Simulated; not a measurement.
# How long does MP2 take for Si5?

Si5 has 5 atoms, and is taken here as neutral and with spin multiplicity 5, which need not be its ground state. A run at the MP2/def2-TZVP level (185 basis functions) took 5.5 s, on 4 threads of an Arm Neoverse V2, building on an earlier run. Every run below took under a minute.

Neighbour distances: Si–Si 2.31 to 2.62 Å. Single points, run with an electronic-structure code. Settings: unrestricted; no search from other starts. Hardware for each run: 4 threads of an Arm Neoverse V2.

| Method | Basis | Energy (hartree) | Correlation energy (hartree) | Wall time | Notes |
| --- | --- | --- | --- | --- | --- |
| PBE-D4 | def2-TZVP (185 functions) | −1446.64967 | – | 3.9 s | started from an earlier run |
| r²SCAN-D4 | def2-TZVP (185 functions) | −1447.22421 | – | 10 s | started from an earlier run |
| HF | 6-31G (65 functions) | −1444.25021 | – | 0.95 s |  |
| B3LYP-D4 | def2-TZVP (185 functions) | −1447.43528 | – | 6.0 s | started from an earlier run |
| BHLYP-D4 | def2-TZVP (185 functions) | −1447.33066 | – | 10 s | started from an earlier run |
| PBE0-D4 | def2-TZVP (185 functions) | −1446.75903 | – | 6.5 s | started from an earlier run |
| MP2 | def2-TZVP (185 functions) | −1445.01564 | −0.50784 | 5.5 s | 25 frozen orbitals; started from an earlier run |

No ratio to PBE-D4/def2-TZVP is drawn for the higher levels, because of a start from an earlier run. ⟨S²⟩ of the unrestricted determinant reaches 6.31, against 6.00 for a pure spin state.

The MP2/def2-TZVP run was launched with `dft run in.yaml --threads 4 --pin off --events-out ev --progress --plain --max-ram 4787MiB`.

Times are wall-clock times, each measured once on a host shared with other jobs, which makes it rough. The times of the program are those of a development build of December 2026. Results belong to these settings; their convergence is not shown here.
